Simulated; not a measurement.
# C4H6Cl2O2: results and run times by method

C4H6Cl2O2 (SMILES ClC(Cl)C1COCO1) has 14 atoms, and is taken here as neutral and with spin multiplicity 1. A run at the r²SCAN-D4/def2-SVP level (150 basis functions) took 2.2 s, on 4 threads of an Arm Neoverse V1. Every run below took under ten seconds.

Neighbour distances: C–Cl 1.77 Å, C–O 1.39 to 1.41 Å, C–C 1.53 to 1.55 Å, C–H 1.09 to 1.11 Å. Single points, computed with an electronic-structure code. Hardware for each run: 4 threads of an Arm Neoverse V1.
- r²SCAN-D4 (def2-SVP, 150 functions; no search from other starts): 2.2 s; energy −1226.11602 hartree
- HF (STO-3G, 54 functions): 0.26 s; energy −1209.97641 hartree

No ratio is drawn from the two times, since the runs differ in settings.

The r²SCAN-D4/def2-SVP run was launched with `dft run input.yaml --threads 4 --pin off --max-ram 7830MiB --events-out events.jsonl --progress --plain --runs-dir runs`.

Each time is the wall time of a single run on a shared host, where other jobs can slow it. The program was a development build of December 2026, and later builds may differ in speed. Unless noted, its times include a search for a lower state from other starts. Results belong to these settings; their convergence is not shown here.
